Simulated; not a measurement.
# How long does CCSD(T) take for C4H6BrClO?

C4H6BrClO (SMILES O=CC(CCl)CBr) has 13 atoms, and is taken here as neutral and with spin multiplicity 1. A run at the CCSD(T)/def2-SVP level (150 basis functions) needed 35 s, on 4 threads of an Arm Neoverse V2. Every run below took under a minute.

Neighbour distances include: C–Br 1.97 Å, C–Cl 1.81 Å, C–O 1.21 Å, C–C 1.53 Å. Single points, run with an electronic-structure code. Each run used 4 threads of an Arm Neoverse V2.

| Method | Basis | Energy (hartree) | Correlation energy (hartree) | Wall time | Notes |
| --- | --- | --- | --- | --- | --- |
| MP2 | def2-TZVPP (329 functions) | −3263.19844 | −1.36274 | 8.4 s | 19 frozen orbitals |
| CCSD(T) | def2-SVP (150 functions) | −3262.28167 | −1.18369 | 35 s | 19 frozen orbitals |

No ratio is drawn from the two times, since the runs differ in settings.

Another geometry was used too. Neighbour distances include: C–Br 1.95 Å, C–Cl 1.78 Å, C–O 1.20 Å, C–C 1.52 to 1.53 Å. Single point, computed with an electronic-structure code. Settings: def2-SVP (150 functions); no search from other starts. r²SCAN-D4 took 1.8 s on 4 threads of an Arm Neoverse V2. Result: energy −3264.81103 hartree.

The CCSD(T)/def2-SVP run was launched with `dft run input.yaml --threads 4 --pin off --max-ram 7830MiB --events-out events.jsonl --progress --plain --runs-dir runs`.

Times are wall-clock times, each measured once on a shared host, where other jobs can slow it. The times of the program are those of a development build of December 2026. Unless noted, its times include a search for a lower state from other starts. Results belong to these settings; their convergence is not shown here.
